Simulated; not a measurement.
# What HF and r²SCAN cost for NaCaSnHS

NaCaSnHS has 5 atoms, and is taken here as neutral and with spin multiplicity 1. A run at the r²SCAN-D4/def2-SVP level (88 basis functions) took 2.4 s, on 2 threads of an Intel Xeon at 2.7 GHz.

Neighbour distances: Sn–S 2.29 Å, Ca–S 3.22 Å, Na–Ca 2.89 Å, Na–S 3.14 Å. No bond of normal length joins NaCaSnS and H, which come within 2.26 Å. Single points, run with an electronic-structure code. Each one ran with 2 threads of an Intel Xeon at 2.7 GHz.

| Method | Basis | Energy (hartree) | Wall time | Notes |
| --- | --- | --- | --- | --- |
| r²SCAN-D4 | def2-SVP (88 functions) | −1452.72315 | 2.4 s | no search from other starts; core potential |
| HF | STO-3G (59 functions) | −7186.83283 | 0.92 s |  |

No cost ratio is given, since the runs differ in settings.

The r²SCAN-D4/def2-SVP run was launched with `dft run input.yaml --threads 2 --pin off --max-ram 4350MiB --events-out events.jsonl --progress --plain --runs-dir runs`.

Each time is the wall time of a single run on a shared host, where other jobs can slow it. The times of the program are those of a development build of December 2026. Unless noted, its times include a search for a lower state from other starts. Results belong to these settings; their convergence is not shown here.
